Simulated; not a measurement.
# What HF and r²SCAN cost for C2H5OZn

C2H5OZn has 9 atoms, and is taken here as neutral and with spin multiplicity 2. A run at the r²SCAN-D4/def2-SVP level (98 basis functions) finished in 4.5 s, on 2 threads of an Arm Neoverse V1.

Neighbour distances: Zn–O 1.85 Å, C–C 1.33 Å, O–H 0.96 Å, C–H 1.08 Å. No bond of normal length joins C2H4 and ZnHO, which come within 2.74 Å. Single points, computed with an electronic-structure code. Settings: unrestricted. Each run used 2 threads of an Arm Neoverse V1.
- r²SCAN-D4 (def2-SVP, 98 functions; no search from other starts): 4.5 s; energy −1933.29647 hartree
- HF (STO-3G, 38 functions): 4.2 s; energy −1908.93431 hartree

No ratio is drawn from the two times, since the runs differ in settings. ⟨S²⟩ of the unrestricted determinant reaches 2.00, against 0.75 for a pure spin state.

The r²SCAN-D4/def2-SVP run was launched with `dft run input.yaml --threads 2 --pin off --max-ram 4350MiB --events-out events.jsonl --progress --plain --runs-dir runs`.

Each time is the wall time of a single run on a host shared with other jobs, which makes it rough. The program was a development build of December 2026, and later builds may differ in speed. Unless noted, its times include a search for a lower state from other starts. The results hold for the settings shown, and need not be converged.
